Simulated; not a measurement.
The cost of calculations on B5H5O

B5H5O has 11 atoms, and is taken here with a charge of −2 and with spin multiplicity 1. A run at the CCSD(T)/def2-SVPD level (163 basis functions) finished in 32 s, on 4 threads of an Arm Neoverse V2, building on an earlier run. Every run below took under a minute.

Neighbour distances: B–O 1.49 Å, B–B 1.67 to 1.85 Å, O–H 0.97 Å, B–H 1.23 to 1.24 Å. Single points, computed with an electronic-structure code. Settings: no search from other starts. Each run used 4 threads of an Arm Neoverse V2.

Method     Basis                       Energy (hartree)  Correlation energy (hartree)  HOMO–LUMO gap (eV)  Wall time  Notes
PBE-D4     def2-TZVPD (270 functions)  −202.19457        –                             0.47                4.3 s      started from an earlier run; also forces
B97M-V     def2-TZVPD (270 functions)  −202.51631        –                             0.67                14 s       started from an earlier run
r²SCAN-D4  def2-TZVPD (270 functions)  −202.34759        –                             1.00                6.5 s      started from an earlier run
HF         STO-3G (35 functions)       −198.12806        –                             15.03               0.15 s
PBE0-D4    def2-TZVPD (270 functions)  −202.21718        –                             1.76                4.4 s      started from an earlier run
ωB97X-V    def2-TZVPD (270 functions)  −202.40602        –                             4.80                13 s       started from an earlier run
PBE-QIDH   def2-TZVPD (270 functions)  −202.16612        –                             –                   9.0 s      6 frozen orbitals; started from an earlier run
MP2        def2-TZVPD (270 functions)  −201.89892        −0.83958                      –                   5.0 s      6 frozen orbitals; started from an earlier run
CCSD(T)    def2-SVPD (163 functions)   −201.64358        −0.79358                      –                   32 s       6 frozen orbitals; started from an earlier run

No ratio to PBE-D4/def2-TZVPD is drawn for the higher levels, since the runs differ in settings. The highest filled level lies above zero in at least one run, where the extra charge is then held only by the finite basis.

The CCSD(T)/def2-SVPD run was launched with:
    dft run in.yaml --threads 4 --pin off --events-out ev --progress --plain --max-ram 4787MiB

Each time is the wall time of a single run on a shared host, where other jobs can slow it. The program was a development build of December 2026, and later builds may differ in speed. The results hold for the settings shown, and need not be converged.
